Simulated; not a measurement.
# The cost of calculations on CH5FNOV

CH5FNOV (SMILES [CH3][V]([NH2])(=[O])[F]) has 10 atoms, and is taken here as neutral and with spin multiplicity 1. A run at the CCSD(T)/def2-TZVPP level (258 basis functions) took 6.3 min, on 4 threads of an Arm Neoverse V1. Every run below took under ten minutes.

Neighbour distances include: V–F 1.74 Å, V–O 1.55 Å, V–N 1.81 Å, V–C 2.01 Å. Single points, computed with an electronic-structure code. Each run used 4 threads of an Arm Neoverse V1.

| Method | Basis | Energy (hartree) | Correlation energy (hartree) | HOMO–LUMO gap (eV) | Dipole (D) | Wall time | Notes |
| --- | --- | --- | --- | --- | --- | --- | --- |
| LDA | def2-TZVPP (258 functions) | −1211.09630 | – | 3.41 | – | 1.9 s |  |
| BLYP-D4 | def2-TZVPP (258 functions) | −1215.22632 | – | 3.48 | – | 3.2 s |  |
| B97M-V | def2-TZVPP (258 functions) | −1214.89948 | – | 4.02 | – | 13 s |  |
| r²SCAN-D4 | def2-TZVPP (258 functions) | −1215.05864 | – | 3.91 | 3.22 | 7.0 s | also forces |
| BHLYP-D4 | def2-TZVPP (258 functions) | −1214.96501 | – | 8.67 | – | 4.3 s |  |
| HSE06-D4 | def2-TZVPP (258 functions) | −1214.66338 | – | 5.27 | – | 4.5 s |  |
| PBE0-D4 | def2-TZVPP (258 functions) | −1214.68413 | – | 6.06 | – | 4.1 s |  |
| PBE-QIDH | def2-TZVPP (258 functions) | −1214.53590 | – | – | – | 10 s | 9 frozen orbitals |
| MP2 | def2-QZVPP (471 functions) | −1214.18764 | −1.64227 | – | – | 35 s | 9 frozen orbitals |
| RPA@PBE | def2-TZVPP (258 functions) | −1214.64465 | −2.24425 | – | – | 12 s | 9 frozen orbitals |
| CCSD(T) | def2-TZVPP (258 functions) | −1214.07737 | −1.56176 | – | – | 6.3 min | 9 frozen orbitals |

On like hardware and at like settings, PBE-QIDH/def2-TZVPP took about 5.4 times as long as LDA/def2-TZVPP, RPA@PBE/def2-TZVPP about 6.2 times and CCSD(T)/def2-TZVPP about 200 times. No ratio to LDA/def2-TZVPP is drawn for r²SCAN-D4/def2-TZVPP or MP2/def2-QZVPP, since the runs differ in settings.

The CCSD(T)/def2-TZVPP run was launched with `dft run in.yaml --threads 4 --pin off --events-out ev --progress --plain --max-ram 10444MiB`.

Times are wall-clock times, each measured once on a shared host, where other jobs can slow it. The times of the program are those of a development build of December 2026. Unless noted, its times include a search for a lower state from other starts. Results belong to these settings; their convergence is not shown here.
